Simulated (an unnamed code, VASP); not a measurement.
# What PBE and r²SCAN cost for C6PN3H12S

The system is a periodic cell of composition C6PN3H12S. A run at the r²SCAN level (23 atoms, 6×6×6 k mesh) needed 16 min in VASP, with 1 MPI rank on an Intel Xeon Platinum 8488C (Sapphire Rapids).

Cell: 23 atoms, space group R3m, edges of 6.048 Å, angles of 100.9°, 9.02 Å³ per atom. Single points with forces and stress, computed with VASP 6.6.1. Settings: a 6×6×6 k mesh; no spin polarisation.
- PBE (plane waves to 600 eV with PAW (C, H, N, P, S)): 5.5 min with 1 MPI rank on an Intel Xeon; gap 4.16 eV, pressure 1.2 GPa, largest force 0.126 eV/Å
- r²SCAN (plane waves to 580 eV with PAW (C, H, N, P, S); also field gradients): 16 min with 1 MPI rank on an Intel Xeon Platinum 8488C (Sapphire Rapids); gap 4.60 eV, pressure −1.2 GPa, largest force 0.499 eV/Å

No cost ratio is given, since the runs differ in hardware and settings. The time of r²SCAN includes a first step with PBE, which took 4.3 min.

Starting cell: 23 atoms, space group R3m, edges of 6.017 Å, angles of 101°, 8.87 Å³ per atom. Relaxation of cell and atoms, run with the unnamed code. Settings: plane waves to 500 eV with PAW; a 6×6×6 k mesh; no spin polarisation; r²SCAN-D3(BJ). Result: relaxed volume 8.73 Å³/atom, gap 4.61 eV.

Each step of the r²SCAN run was launched with `mpirun -np 1 vasp_std > vasp.out`.

Times are wall-clock times, each measured once on a shared host, where other jobs can slow it. The unnamed code was a development build of December 2026. Gaps are read on the k mesh, which can miss the band edges. Results belong to these settings; their convergence is not shown here.
